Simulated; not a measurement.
# How long does PBE0 take for C7H18Ge?

C7H18Ge has 26 atoms, and is taken here with a charge of +1 and with spin multiplicity 2. A run at the PBE0-D4/def2-TZVP level (373 basis functions) finished in 65 s, on 4 threads of an Arm Neoverse V2. Every run below took under five minutes.

Neighbour distances: Ge–C 1.96 to 1.97 Å, C–C 1.53 Å, C–H 1.10 to 1.11 Å. Single points, computed with an electronic-structure code. Settings: def2-TZVP (373 functions); unrestricted; no search from other starts. Hardware for each run: 4 threads of an Arm Neoverse V2.

| Method | Energy (hartree) | Wall time | Notes |
| --- | --- | --- | --- |
| BLYP-D4 | −2354.29836 | 18 s | started from an earlier run |
| PBE-D4 | −2353.68049 | 19 s | started from an earlier run |
| PBE0-D4 | −2353.78174 | 65 s |  |

No ratio to PBE-D4 is drawn for PBE0-D4, since the runs differ in settings.

The PBE0-D4 run was launched with `dft run in.yaml --threads 4 --pin off --events-out ev --progress --plain --max-ram 6963MiB`.

Each time is the wall time of a single run on a shared host, where other jobs can slow it. The times of the program are those of a development build of December 2026. The results hold for the settings shown, and need not be converged.
